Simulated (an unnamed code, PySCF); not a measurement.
# C5H8: results and run times by method

C5H8 (SMILES C1CC2CC12) has 13 atoms, and is taken here as neutral and with spin multiplicity 1. A run at the CCSD(T)/def2-TZVPP level (267 basis functions) finished in 60 s in the unnamed code, on 4 threads of an Arm Neoverse V1.

Neighbour distances: C–C 1.49 to 1.55 Å, C–H 1.08 to 1.09 Å. Single points, run with the unnamed code.

| Method | Basis | Energy (hartree) | Correlation energy (hartree) | HOMO–LUMO gap (eV) | Dipole (D) | Wall time | Hardware | Notes |
| --- | --- | --- | --- | --- | --- | --- | --- | --- |
| BLYP-D4 | def2-TZVPP (267 functions) | −195.25799 | – | 6.72 | – | 2.3 s | 4 threads, Arm Neoverse V1 |  |
| revPBE-D4 | def2-TZVPP (267 functions) | −195.32770 | – | 6.85 | – | 2.4 s | 4 threads, Arm Neoverse V1 |  |
| B97M-V | def2-TZVPP (267 functions) | −195.36293 | – | 7.32 | – | 11 s | 4 threads, Arm Neoverse V1 |  |
| r²SCAN-D4 | def2-TZVPP (267 functions) | −195.23097 | – | 7.85 | 0.27 | 4.9 s | 4 threads, Arm Neoverse V1 | also forces |
| HF | cc-pVDZ (110 functions) | −193.94049 | – | 15.25 | – | 5.7 s | 1 thread, Arm Neoverse V1 |  |
| HSE06-D4 | def2-TZVPP (267 functions) | −195.11028 | – | 8.14 | – | 4.4 s | 4 threads, Arm Neoverse V1 |  |
| PBE0-D4 | def2-TZVPP (267 functions) | −195.12322 | – | 8.91 | – | 4.5 s | 4 threads, Arm Neoverse V1 |  |
| ωB97X-V | def2-TZVPP (267 functions) | −195.30286 | – | 13.18 | – | 9.5 s | 4 threads, Arm Neoverse V1 |  |
| B2PLYP | def2-TZVPP (267 functions) | −195.16291 | – | – | – | 6.5 s | 4 threads, Arm Neoverse V1 | 5 frozen orbitals |
| MP2 | ANO-RCC-VTZP (262 functions) | −194.92356 | −0.84805 | – | – | 8.5 s | 4 threads, Arm Neoverse V1 | 5 frozen orbitals |
| RPA@PBE | def2-TZVPP (267 functions) | −195.33605 | −1.38225 | – | – | 6.0 s | 4 threads, Arm Neoverse V1 | 5 frozen orbitals |
| CCSD(T) | def2-TZVPP (267 functions) | −194.91527 | −0.91869 | – | – | 60 s | 4 threads, Arm Neoverse V1 | 5 frozen orbitals |

On like hardware and at like settings, B2PLYP/def2-TZVPP took about 2.8 times as long as BLYP-D4/def2-TZVPP, RPA@PBE/def2-TZVPP about 2.6 times and CCSD(T)/def2-TZVPP about 26 times. No ratio to BLYP-D4/def2-TZVPP is drawn for r²SCAN-D4/def2-TZVPP or MP2/ANO-RCC-VTZP, since the runs differ in settings.

The geometry is the same as above. Single points with forces, computed with PySCF 2.14.0. Each one ran with 1 thread of an Intel Xeon at 2.5 GHz (Skylake/Cascade Lake).

| Method | Basis | Energy (hartree) | Correlation energy (hartree) | HOMO–LUMO gap (eV) | Dipole (D) | Notes |
| --- | --- | --- | --- | --- | --- | --- |
| PBE | cc-pVDZ (110 functions) | −195.01757 | – | 7.17 | 0.28 |  |
| B3LYP | 6-31G* (91 functions) | −195.27969 | – | 9.54 | 0.28 | Cartesian functions |
| MP2 | cc-pVDZ (110 functions) | −194.63295 | −0.69246 | – | – | 5 frozen orbitals |

The CCSD(T)/def2-TZVPP run was launched with `dft run in.yaml --threads 4 --pin off --events-out ev --progress --plain --max-ram 10444MiB`.

Each time is the wall time of a single run on a host shared with other jobs, which makes it rough. The times of the unnamed code are those of a development build of December 2026. Unless noted, its times include a search for a lower state from other starts. The results hold for the settings shown, and need not be converged.
